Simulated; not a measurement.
# C6H14Si: results and run times by method

C6H14Si has 21 atoms, and is taken here with a charge of +1 and with spin multiplicity 2. A run at the PBE0-D4/def2-TZVP level (307 basis functions) took 8.0 s, on one NVIDIA H100 GPU and 2 threads of an AMD EPYC 7R13 (Zen 3).

Neighbour distances: Si–C 1.89 to 1.92 Å, C–C 1.35 to 1.50 Å, C–H 1.10 to 1.11 Å. Single points, run with an electronic-structure code. Settings: unrestricted; no search from other starts. Each one ran with one NVIDIA H100 GPU and 2 threads of an AMD EPYC 7R13 (Zen 3).
- PBE-D4 (def2-TZVP, 307 functions; started from an earlier run): 4.6 s; energy −525.88401 hartree
- PBE0-D4 (def2-TZVP, 307 functions): 8.0 s; energy −525.94917 hartree
- B2PLYP (6-31G, 95 functions; 11 frozen orbitals; also forces): 14 s; energy −525.61005 hartree

No ratio to PBE-D4/def2-TZVP is drawn for PBE0-D4/def2-TZVP or B2PLYP/6-31G, since the runs differ in settings.

The PBE0-D4/def2-TZVP run was launched with `dft run in.yaml --threads 2 --pin off --events-out ev --progress --plain --max-ram 22528MiB --backend cuda --devices 0, --max-vram 18GiB`.

Times are wall-clock times, each measured once on a shared host, where other jobs can slow it. Other jobs may have used the GPU too. The program was a development build of December 2026, and later builds may differ in speed. Results belong to these settings; their convergence is not shown here.
